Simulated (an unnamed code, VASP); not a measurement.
# The cost of calculations on FeAu

The system is a crystal of composition FeAu. A run at the r²SCAN level (2 atoms, 14×14×14 k mesh) took 11 min in VASP, with 1 MPI rank on an AMD EPYC 7R13 (Zen 3).

Cell: 2 atoms, space group Pm-3m, edges of 3.130 Å, angles of 90°, 15.33 Å³ per atom. Single points with populations, run with VASP 6.6.1. Settings: a 14×14×14 k mesh; spin-polarised.

| Method | Basis | Gap (eV) | Pressure (GPa) | Net moment (μB) | Wall time | Hardware | Notes |
| --- | --- | --- | --- | --- | --- | --- | --- |
| PBE | PAW (Au, Fe), 600 eV | none | −0.3 | 2.94 | 1.8 min | 1 MPI rank, Intel Xeon Platinum 8488C (Sapphire Rapids) | also fields on a grid |
| r²SCAN | PAW (Au, Fe), 660 eV | none | −0.1 | 3.24 | 11 min | 1 MPI rank, AMD EPYC 7R13 (Zen 3) |  |

No ratio is drawn from the two times, since the runs differ in hardware and settings. The time of r²SCAN includes a first step with PBE, which took 2.0 min. A busy host probably lengthened the run of PBE.

Starting cell: 2 atoms, space group Pm-3m, edges of 3.255 Å, angles of 90°, 17.24 Å³ per atom. Relaxation of cell and atoms, computed with the unnamed code. Further output: populations. Settings: plane waves to 500 eV with PAW; a 6×6×6 k mesh; spin-polarised; r²SCAN. Result: relaxed volume 15.37 Å³/atom, no gap, net moment 3.26 μB.

Each step of the r²SCAN (VASP) run was launched with `mpirun -np 1 vasp_std > vasp.out`.

Times are wall-clock times, each measured once on a shared host, where other jobs can slow it. The unnamed code was a development build of December 2026. Some runs may not have reached the lowest state. The results hold for the settings shown, and need not be converged.
